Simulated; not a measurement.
# How long does r²SCAN take for C6H6N2?

C6H6N2 (SMILES C#Cc1ccnn1C) has 14 atoms, and is taken here as neutral and with spin multiplicity 1. A run at the r²SCAN-D4/def2-SVP level (142 basis functions) finished in 6.0 s, on 2 threads of an Intel Xeon at 2.5 GHz (Skylake/Cascade Lake). Every run below took under ten seconds.

Neighbour distances: N–N 1.32 Å, C–N 1.32 to 1.43 Å, C–C 1.20 to 1.40 Å, C–H 1.05 to 1.09 Å. Single points, computed with an electronic-structure code. Hardware for each run: 2 threads of an Intel Xeon at 2.5 GHz (Skylake/Cascade Lake).
- r²SCAN-D4 (def2-SVP, 142 functions; no search from other starts): 6.0 s; energy −341.21444 hartree, HOMO–LUMO gap 4.60 eV
- HF (STO-3G, 46 functions): 0.92 s; energy −335.28270 hartree

No ratio is drawn from the two times, since the runs differ in settings.

The r²SCAN-D4/def2-SVP run was launched with `dft run input.yaml --threads 2 --pin off --max-ram 5220MiB --events-out events.jsonl --progress --plain --runs-dir runs`.

Times are wall-clock times, each measured once on a host shared with other jobs, which makes it rough. The times of the program are those of a development build of December 2026. Unless noted, its times include a search for a lower state from other starts. Results belong to these settings; their convergence is not shown here.
